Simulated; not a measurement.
C2H6ClFGe at 8 levels of theory: results, times and hardware

C2H6ClFGe (SMILES C[CH](Cl)[GeH2][F]) has 11 atoms, and is taken here as neutral and with spin multiplicity 1. A run at the CCSD(T)/def2-TZVPP level (267 basis functions) needed 3.8 s, on one NVIDIA H100 GPU and 2 threads of an AMD EPYC 7R13 (Zen 3). Every run below took under a minute.

Neighbour distances include: Ge–F 1.75 Å, Ge–C 1.96 Å, C–Cl 1.80 Å, C–C 1.51 Å. Single points, run with an electronic-structure code.

Method     Basis                       Energy (hartree)  Correlation energy (hartree)  HOMO–LUMO gap (eV)  Dipole (D)  Wall time  Hardware                                            Notes
PBE-D4     def2-TZVPP (267 functions)  −2716.29157       –                             5.83                0.82        4.9 s      2 threads, AMD EPYC 7R13 (Zen 3)                    also forces
r²SCAN-D4  def2-TZVPP (267 functions)  −2716.86915       –                             6.42                0.79        8.0 s      2 threads, AMD EPYC 7R13 (Zen 3)                    also forces
B3LYP-D4   def2-TZVPP (267 functions)  −2717.07698       –                             7.67                0.81        9.6 s      2 threads, AMD EPYC 7R13 (Zen 3)                    also forces
PBE0-D4    def2-TZVPP (267 functions)  −2716.39663       –                             8.15                –           6.5 s      2 threads, AMD EPYC 7R13 (Zen 3)
ωB97M-V    def2-TZVPP (267 functions)  −2716.78462       –                             12.29               0.75        21 s       2 threads, AMD EPYC 7R13 (Zen 3)                    also forces
B2PLYP     def2-TZVPP (267 functions)  −2716.36919       –                             –                   –           12 s       2 threads, AMD EPYC 7R13 (Zen 3)                    17 frozen orbitals
MP2        def2-QZVPP (510 functions)  −2715.10214       −1.37861                      –                   –           6.0 s      1 × NVIDIA H100 + 2 threads, AMD EPYC 7R13 (Zen 3)  17 frozen orbitals
CCSD(T)    def2-TZVPP (267 functions)  −2714.78987       −1.12981                      –                   –           3.8 s      1 × NVIDIA H100 + 2 threads, AMD EPYC 7R13 (Zen 3)  17 frozen orbitals

On like hardware and at like settings, r²SCAN-D4/def2-TZVPP took about 1.6 times as long as PBE-D4/def2-TZVPP, and ωB97M-V/def2-TZVPP about 4.3 times. No ratio to PBE-D4/def2-TZVPP is drawn for some of the others, since the runs differ in hardware or settings.

Neighbour distances at the start include: Ge–F 1.77 Å, Ge–C 1.98 Å, C–Cl 1.83 Å, C–C 1.52 Å. Geometry optimisation, run with an electronic-structure code. Settings: def2-TZVP (214 functions). PBE0-D4 took 14 s on one NVIDIA H100 GPU and 2 threads of an AMD EPYC 7R13 (Zen 3). Result: energy −2716.39479 hartree, dipole 0.79 D.

The CCSD(T)/def2-TZVPP run was launched with:
    dft run in.yaml --threads 2 --pin off --events-out ev --progress --plain --max-ram 22528MiB --backend cuda --devices 0, --max-vram 18GiB

Times are wall-clock times, each measured once on a shared host, where other jobs can slow it. Other jobs may have used the GPU too. The program was a development build of December 2026, and later builds may differ in speed. Unless noted, its times include a search for a lower state from other starts. Results belong to these settings; their convergence is not shown here.
